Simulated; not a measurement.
# The cost of calculations on WCl4F2

WCl4F2 has 7 atoms, and is taken here with a charge of −1 and with spin multiplicity 2. A run at the PBE0/def2-SVPD level (189 basis functions) took 20 s, on 2 threads of an Arm Neoverse V1.

Neighbour distances: W–Cl 2.28 to 2.29 Å, W–F 1.86 Å. Single point, computed with an electronic-structure code. Settings: def2-SVPD (189 functions); unrestricted; no search from other starts; core potential. PBE0 took 20 s on 2 threads of an Arm Neoverse V1. Result: energy −2106.45207 hartree.

Another geometry was used too. Neighbour distances: W–Cl 2.16 to 2.59 Å, W–F 1.92 to 1.95 Å. The geometry need not be a minimum. Single point with forces, computed with an electronic-structure code. Settings: def2-SVPD (189 functions); unrestricted; core potential. revPBE0 took 70 s on 4 threads of an Intel Xeon Platinum 8259CL (Cascade Lake). Result: energy −2106.83882 hartree.

The PBE0 run was launched with `dft run input.yaml --threads 2 --pin off --max-ram 6090MiB --events-out events.jsonl --progress --plain --runs-dir runs`.

Each time is the wall time of a single run on a host shared with other jobs, which makes it rough. The times of the program are those of a development build of December 2026. Unless noted, its times include a search for a lower state from other starts. Results belong to these settings; their convergence is not shown here.
